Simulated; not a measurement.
# How long does B2GP-PLYP take for Si2N2H5OF?

Si2N2H5OF has 11 atoms, and is taken here with a charge of −1 and with spin multiplicity 2. A run at the B2GP-PLYP/aug-cc-pVTZ level (399 basis functions) needed 3.3 min, on 4 threads of an Arm Neoverse V2.

Neighbour distances include: Si–Si 2.44 Å, Si–F 1.55 Å, Si–O 1.69 to 1.82 Å, Si–N 1.56 to 1.76 Å. No bond of normal length joins Si2N2H4OF and H, which come within 1.29 Å. The geometry need not be a minimum. Single point with forces, computed with an electronic-structure code. Settings: def2-SVP (117 functions); unrestricted. ωB97M-V took 84 s on 4 threads of an Arm Neoverse V2. Result: energy −866.06178 hartree.

Another geometry was used too. Neighbour distances include: Si–Si 2.40 Å, Si–F 1.73 Å, Si–O 1.52 to 1.64 Å, Si–N 1.56 to 1.73 Å. The geometry need not be a minimum. Single point, run with an electronic-structure code. Settings: aug-cc-pVTZ (399 functions); unrestricted. B2GP-PLYP (14 frozen orbitals) took 3.3 min on 4 threads of an Arm Neoverse V2. Result: energy −866.32005 hartree.

The B2GP-PLYP/aug-cc-pVTZ run was launched with `dft run in.yaml --threads 4 --pin off --events-out ev --progress --plain --max-ram 10444MiB`.

Each time is the wall time of a single run on a shared host, where other jobs can slow it. The program was a development build of December 2026, and later builds may differ in speed. Unless noted, its times include a search for a lower state from other starts. Results belong to these settings; their convergence is not shown here.
